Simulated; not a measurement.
# How long does CCSD(T) take for NaSiSF?

NaSiSF (SMILES F[Si]1=[S+][Na-]1) has 4 atoms, and is taken here as neutral and with spin multiplicity 1. A run at the CCSD(T)/def2-TZVPP level (147 basis functions) finished in 25 s, on 2 threads of an Arm Neoverse V1.

Neighbour distances: Si–S 2.05 Å, Na–S 2.60 Å, Na–Si 2.80 Å, Si–F 1.62 Å. Single points, computed with an electronic-structure code. Hardware for each run: 2 threads of an Arm Neoverse V1.

| Method | Basis | Energy (hartree) | Correlation energy (hartree) | HOMO–LUMO gap (eV) | Dipole (D) | Wall time | Notes |
| --- | --- | --- | --- | --- | --- | --- | --- |
| PBE0 | def2-TZVPD (164 functions) | −949.54792 | – | 4.07 | 8.69 | 4.8 s | also forces |
| CCSD(T) | def2-TZVPP (147 functions) | −948.68468 | −0.74775 | – | – | 25 s | 12 frozen orbitals |

No cost ratio is given, since the runs differ in settings.

Another geometry was used too. Neighbour distances: Si–S 2.06 Å, Na–S 2.52 Å, Na–Si 2.74 Å, Si–F 1.63 Å. Single point, run with an electronic-structure code. Settings: def2-SVP (65 functions); no search from other starts. r²SCAN-D4 took 1.2 s on 2 threads of an Arm Neoverse V1. Result: energy −949.45272 hartree.

The CCSD(T)/def2-TZVPP run was launched with `dft run input.yaml --threads 2 --pin off --max-ram 4350MiB --events-out events.jsonl --progress --plain --runs-dir runs`.

Times are wall-clock times, each measured once on a host shared with other jobs, which makes it rough. The times of the program are those of a development build of December 2026. Unless noted, its times include a search for a lower state from other starts. The results hold for the settings shown, and need not be converged.
